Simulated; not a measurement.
# Ni3P: results and run times by method

The system is a crystal of composition Ni3P. A relaxation of cell and atoms at the r²SCAN level (8 atoms, 4×4×4 k mesh) needed 56 s, on 1 thread of an Arm Neoverse V2.

Starting cell: 8 atoms, space group Pm-3n, edges of 4.473 Å, angles of 90°, 11.19 Å³ per atom. Relaxations of cell and atoms, computed with an electronic-structure code. Settings: a 4×4×4 k mesh; no spin polarisation.

| Method | Basis | Relaxed volume (Å³/atom) | Gap (eV) | Wall time | Hardware |
| --- | --- | --- | --- | --- | --- |
| PBE | PAW, 420 eV | 10.87 | none | 28 s | 1 thread, Arm Neoverse N1 |
| r²SCAN | PAW, 500 eV | 10.50 | none | 56 s | 1 thread, Arm Neoverse V2 |

No cost ratio is given, since the runs differ in hardware and settings.

The r²SCAN run was launched with `dft run input.yaml --threads 1 --pin off --max-ram 2560MiB --backend cpu --events-out ev --progress --plain --runs-dir out`.

Times are wall-clock times, each measured once on a shared host, where other jobs can slow it. The program was a development build of December 2026, and later builds may differ in speed. Results belong to these settings; their convergence is not shown here.
